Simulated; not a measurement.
# The cost of calculations on CH3Cl2OSc

CH3Cl2OSc (SMILES C[O][Sc]([Cl])[Cl]) has 8 atoms, and is taken here as neutral and with spin multiplicity 3, which need not be its ground state. A run at the PBE0/def2-TZVPD level (244 basis functions) took 98 s, on 2 threads of an Arm Neoverse V1. Every run below took under five minutes.

Neighbour distances: Sc–Cl 2.29 Å, Sc–O 1.81 Å, C–O 1.39 Å, C–H 1.10 Å. Single point, computed with an electronic-structure code. Settings: def2-TZVPD (244 functions); unrestricted. PBE0 took 98 s on 2 threads of an Arm Neoverse V1. Result: energy −1795.75884 hartree.

Another geometry was used too. Neighbour distances: Sc–Cl 2.01 to 2.32 Å, Sc–O 1.88 Å, C–O 1.55 Å, C–H 0.85 to 1.28 Å. The geometry need not be a minimum. Single point with forces, computed with an electronic-structure code. Settings: aug-pcseg-2 (342 functions); restricted open-shell. r²SCAN50-D4 took 2.3 min on 4 threads of an Arm Neoverse V1. Result: energy −1796.03751 hartree, dipole 9.49 D.

The PBE0/def2-TZVPD run was launched with `dft run input.yaml --threads 2 --pin off --max-ram 5220MiB --events-out events.jsonl --progress --plain --runs-dir runs`.

Times are wall-clock times, each measured once on a shared host, where other jobs can slow it. The program was a development build of December 2026, and later builds may differ in speed. Unless noted, its times include a search for a lower state from other starts. Results belong to these settings; their convergence is not shown here.
